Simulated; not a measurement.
# The cost of calculations on CuSiHBrCl

CuSiHBrCl (SMILES Cl[SiH]([Cu])Br) has 5 atoms, and is taken here as neutral and with spin multiplicity 3, which need not be its ground state. A run at the PBE0/def2-TZVPD level (203 basis functions) finished in 30 s, on 1 thread of an AMD EPYC 9R45 (Zen 5). Every run below took under a minute.

Neighbour distances: Si–Br 2.27 Å, Cu–Si 2.23 Å, Si–Cl 2.10 Å, Si–H 1.49 Å. Single point, run with an electronic-structure code. Settings: def2-TZVPD (203 functions); unrestricted. PBE0 took 30 s on 1 thread of an AMD EPYC 9R45 (Zen 5). Result: energy −4964.19117 hartree.

Another geometry was used too. Neighbour distances: Si–Br 2.29 Å, Cu–Si 2.26 Å, Si–Cl 2.08 Å, Si–H 1.47 Å. Single point, run with an electronic-structure code. Settings: def2-SVP (104 functions); unrestricted; no search from other starts. r²SCAN-D4 took 4.2 s on 1 thread of an AMD EPYC 9R45 (Zen 5). Result: energy −4964.11336 hartree.

The PBE0/def2-TZVPD run was launched with `dft run input.yaml --threads 1 --pin off --max-ram 2610MiB --events-out events.jsonl --progress --plain --runs-dir runs`.

Each time is the wall time of a single run on a shared host, where other jobs can slow it. The times of the program are those of a development build of December 2026. Unless noted, its times include a search for a lower state from other starts. Results belong to these settings; their convergence is not shown here.
